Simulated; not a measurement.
# Timings for CSSnZn: r²SCAN, CCSD(T) and more

CSSnZn (SMILES [C]1=[Sn]2[S][Zn-]12) has 4 atoms, and is taken here with a charge of −1 and with spin multiplicity 2. A run at the CCSD(T)/def2-SVPD level (113 basis functions) finished in 2.3 min, on 2 threads of an Arm Neoverse V2. Every run below took under five minutes.

Neighbour distances include: Zn–Sn 2.95 Å, Sn–S 2.71 Å, Sn–C 2.13 Å, Zn–S 2.30 Å. Single points, run with an electronic-structure code. Settings: unrestricted; core potential. Hardware for each run: 2 threads of an Arm Neoverse V2.

| Method | Basis | Energy (hartree) | Correlation energy (hartree) | Wall time | Notes |
| --- | --- | --- | --- | --- | --- |
| MP2 | def2-TZVPPD (211 functions) | −2427.96824 | −1.42184 | 1.9 min | 15 frozen orbitals |
| CCSD(T) | def2-SVPD (113 functions) | −2426.88846 | −0.76105 | 2.3 min | 15 frozen orbitals |

No ratio is drawn from the two times, since the runs differ in settings. ⟨S²⟩ of the unrestricted determinant reaches 1.99, against 0.75 for a pure spin state. The T1 diagnostic reaches 0.055, so coupled cluster is less dependable here than usual.

Another geometry was used too. Neighbour distances include: Zn–Sn 3.18 Å, Sn–S 2.52 Å, Sn–C 2.07 Å, Zn–S 2.42 Å. Single point, computed with an electronic-structure code. Settings: def2-SVPD (113 functions); unrestricted; no search from other starts; core potential. r²SCAN-D4 took 6.3 s on 2 threads of an Arm Neoverse V2. Result: energy −2429.59150 hartree.

The CCSD(T)/def2-SVPD run was launched with `dft run input.yaml --threads 2 --pin off --max-ram 4350MiB --events-out events.jsonl --progress --plain --runs-dir runs`.

Each time is the wall time of a single run on a host shared with other jobs, which makes it rough. The program was a development build of December 2026, and later builds may differ in speed. Unless noted, its times include a search for a lower state from other starts. Results belong to these settings; their convergence is not shown here.
